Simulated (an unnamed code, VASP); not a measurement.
# Al4Bi3As: results and run times by method

The system is a crystal of composition Al4Bi3As. A run at the HSE06 level (8 atoms, 4×2×2 k mesh) took 47 s in the unnamed code, on one NVIDIA H100 GPU and 2 threads of an AMD EPYC 7R13 (Zen 3).

Cell: 8 atoms, space group Pmm2, edges of 4.375, 8.769 and 6.173 Å, angles of 90°, 29.60 Å³ per atom. Single points with forces, stress and bands on a path, run with the unnamed code. Settings: no spin polarisation.

| Method | Basis | k mesh | Gap (eV) | Pressure (GPa) | Largest force (eV/Å) | Wall time | Hardware | Notes |
| --- | --- | --- | --- | --- | --- | --- | --- | --- |
| PBE | PAW, 420 eV | 6×4×4 | none | 1.5 | 0.069 | 36 s | 2 threads, AMD EPYC 7R13 (Zen 3) | also fields on a grid |
| r²SCAN | PAW, 500 eV | 6×4×4 | 0.25 | 0.0 | 0.004 | 30 s | 2 threads, AMD EPYC 7R13 (Zen 3) |  |
| HSE06 | PAW, 420 eV | 4×2×2 | 0.43 | −0.3 | 0.067 | 47 s | 1 × NVIDIA H100 + 2 threads, AMD EPYC 7R13 (Zen 3) |  |

No ratio to PBE is drawn for r²SCAN or HSE06, since the runs differ in hardware or settings.

Starting cell: 8 atoms, space group Pmm2, edges of 4.420, 8.860 and 6.241 Å, angles of 90°, 30.55 Å³ per atom. Relaxation of cell and atoms, computed with VASP 6.6.1. Settings: plane waves to 550 eV with PAW (Al, As, Bi_d); a 6×4×4 k mesh; no spin polarisation. r²SCAN result: relaxed volume 29.52 Å³/atom, gap 0.26 eV.

r²SCAN includes a first relaxation with PBE.

Each step of the r²SCAN (VASP) run was launched with `mpirun -np 1 vasp_std > vasp.out`.

Times are wall-clock times, each measured once on a shared host, where other jobs can slow it. Other jobs may have used the GPU too. The unnamed code was a development build of December 2026, and later builds may differ in speed. Gaps are read on the k mesh, which can miss the band edges. Results belong to these settings; their convergence is not shown here.
